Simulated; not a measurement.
# What r²SCAN and PBE0 cost for C4H9FN2Si

C4H9FN2Si (SMILES CC#CCN[SiH](N)F) has 17 atoms, and is taken here as neutral and with spin multiplicity 3, which need not be its ground state. A run at the PBE0/def2-SVPD level (239 basis functions) took 35 s, on 4 threads of an Arm Neoverse V2.

Neighbour distances include: Si–F 1.63 Å, Si–N 1.70 to 1.72 Å, C–N 1.45 Å, C–C 1.21 to 1.47 Å. Single point, computed with an electronic-structure code. Settings: def2-SVPD (239 functions); unrestricted. PBE0 took 35 s on 4 threads of an Arm Neoverse V2. Result: energy −655.66951 hartree.

Another geometry was used too. Neighbour distances include: Si–F 1.62 Å, Si–N 1.71 Å, C–N 1.45 Å, C–C 1.20 to 1.45 Å. Single point, computed with an electronic-structure code. Settings: def2-SVP (161 functions); unrestricted; no search from other starts. r²SCAN-D4 took 6.9 s on 4 threads of an Arm Neoverse V2. Result: energy −655.94121 hartree.

The PBE0/def2-SVPD run was launched with `dft run input.yaml --threads 4 --pin off --max-ram 7830MiB --events-out events.jsonl --progress --plain --runs-dir runs`.

Each time is the wall time of a single run on a host shared with other jobs, which makes it rough. The program was a development build of December 2026, and later builds may differ in speed. Unless noted, its times include a search for a lower state from other starts. The results hold for the settings shown, and need not be converged.
